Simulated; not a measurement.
# What HF and r²SCAN cost for C2SeSn

C2SeSn (SMILES [C]=[C]=[Sn]=[Se]) has 4 atoms, and is taken here as neutral and with spin multiplicity 1. A run at the r²SCAN-D4/def2-SVP level (86 basis functions) needed 1.9 s, on 2 threads of an Arm Neoverse V2.

Neighbour distances: Sn–Se 2.39 Å, Sn–C 2.22 Å, C–C 1.20 Å. Single points, computed with an electronic-structure code. Each run used 2 threads of an Arm Neoverse V2.
- r²SCAN-D4 (def2-SVP, 86 functions; no search from other starts; core potential): 1.9 s; energy −2691.56486 hartree
- HF (STO-3G, 55 functions): 0.70 s; energy −8411.41703 hartree

No ratio is drawn from the two times, since the runs differ in settings.

The r²SCAN-D4/def2-SVP run was launched with `dft run input.yaml --threads 2 --pin off --max-ram 4350MiB --events-out events.jsonl --progress --plain --runs-dir runs`.

Each time is the wall time of a single run on a host shared with other jobs, which makes it rough. The program was a development build of December 2026, and later builds may differ in speed. Unless noted, its times include a search for a lower state from other starts. Results belong to these settings; their convergence is not shown here.
